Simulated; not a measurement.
# How long does r²SCAN take for Li2B3?

The system is a crystal of composition Li2B3. A run at the r²SCAN level (10 atoms, 8×8×10 k mesh) took 46 s, on 1 thread of an Arm Neoverse V1. Every run below took under five minutes.

Cell: 10 atoms, space group Cmcm, edges of 8.658, 8.658 and 3.081 Å, angles of 90°, 90° and 154.6°, 9.89 Å³ per atom. Single points with forces and stress, computed with an electronic-structure code. Settings: an 8×8×10 k mesh; no spin polarisation. Each one ran with 1 thread of an Arm Neoverse V1.
- PBE (plane waves to 420 eV with PAW; also bands on a path, DOS, Bader charges, populations and fields on a grid): 3.3 min; no gap, pressure 0.0 GPa, largest force 0.003 eV/Å
- r²SCAN (plane waves to 500 eV with PAW): 46 s; no gap, pressure −0.5 GPa, largest force 0.081 eV/Å

No ratio is drawn from the two times, since the runs differ in settings.

The r²SCAN run was launched with `dft run input.yaml --threads 1 --pin off --max-ram 2560MiB --backend cpu --events-out ev --progress --plain --runs-dir out`.

Each time is the wall time of a single run on a host shared with other jobs, which makes it rough. The program was a development build of December 2026, and later builds may differ in speed. The results hold for the settings shown, and need not be converged.
